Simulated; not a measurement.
# How long does r²SCAN take for Pb2S2?

The system is a sheet of composition Pb2S2. A run at the r²SCAN level (4 atoms, 6×6×1 k mesh) finished in 2.7 min, on 1 thread of an Intel Xeon Platinum 8259CL (Cascade Lake). Every run below took under five minutes.

Cell: 4 atoms, edges of 4.247, 4.247 and 30.913 Å, angles of 90°. Single points with forces, stress, bands on a path, DOS, Bader charges, populations and fields on a grid, run with an electronic-structure code. Settings: a 6×6×1 k mesh; no spin polarisation. Hardware for each run: 1 thread of an Intel Xeon Platinum 8259CL (Cascade Lake).

| Method | Basis | Gap (eV) | Largest force (eV/Å) | Wall time |
| --- | --- | --- | --- | --- |
| LDA | PAW, 420 eV | 1.93 | 0.387 | 90 s |
| PBE | PAW, 420 eV | 2.06 | 0.008 | 98 s |
| r²SCAN | PAW, 500 eV | 2.38 | 0.204 | 2.7 min |

No ratio to PBE is drawn for r²SCAN, since the runs differ in settings.

The r²SCAN run was launched with `dft run input.yaml --threads 1 --pin off --max-ram 2048MiB --backend cpu --events-out ev --progress --plain --runs-dir out`.

Each time is the wall time of a single run on a host shared with other jobs, which makes it rough. The program was a development build of December 2026, and later builds may differ in speed. Gaps are read on the k mesh, which can miss the band edges. Results belong to these settings; their convergence is not shown here.
